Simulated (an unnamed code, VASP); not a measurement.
# How long does PBE0 take for CaIn?

The system is a crystal of composition CaIn. A run at the PBE0 level (2 atoms, 8×8×8 k mesh) finished in 91 s in the unnamed code, on 2 threads of an Arm Neoverse V1.

Cell: 2 atoms, space group Pm-3m, edges of 3.843 Å, angles of 90°, 28.39 Å³ per atom. Single points, computed with VASP 6.6.1. Settings: no spin polarisation.

| Method | Basis | k mesh | Gap (eV) | Pressure (GPa) |
| --- | --- | --- | --- | --- |
| RPBE | PAW (Ca_sv, In_d), 500 eV | 7×7×7 | none | 2.2 |
| revPBE | PAW (Ca_sv, In_d), 500 eV | 7×7×7 | none | 1.8 |
| r²SCAN | PAW (Ca_sv, In_d), 520 eV | 6×6×6 | none | 0.0 |

Another cell: 2 atoms, space group Pm-3m, edges of 3.862 Å, angles of 90°, 28.81 Å³ per atom. Single point with forces, stress, DOS, populations and fields on a grid, run with the unnamed code. Settings: plane waves to 420 eV with PAW; an 8×8×8 k mesh; no spin polarisation. PBE0 took 91 s on 2 threads of an Arm Neoverse V1. Result: no gap, pressure −0.3 GPa.

The PBE0 run was launched with `dft run input.yaml --threads 2 --pin off --max-ram 5120MiB --backend cpu --events-out ev --progress --plain --runs-dir out`.

Each time is the wall time of a single run on a shared host, where other jobs can slow it. The unnamed code was a development build of December 2026, and later builds may differ in speed. The results hold for the settings shown, and need not be converged.
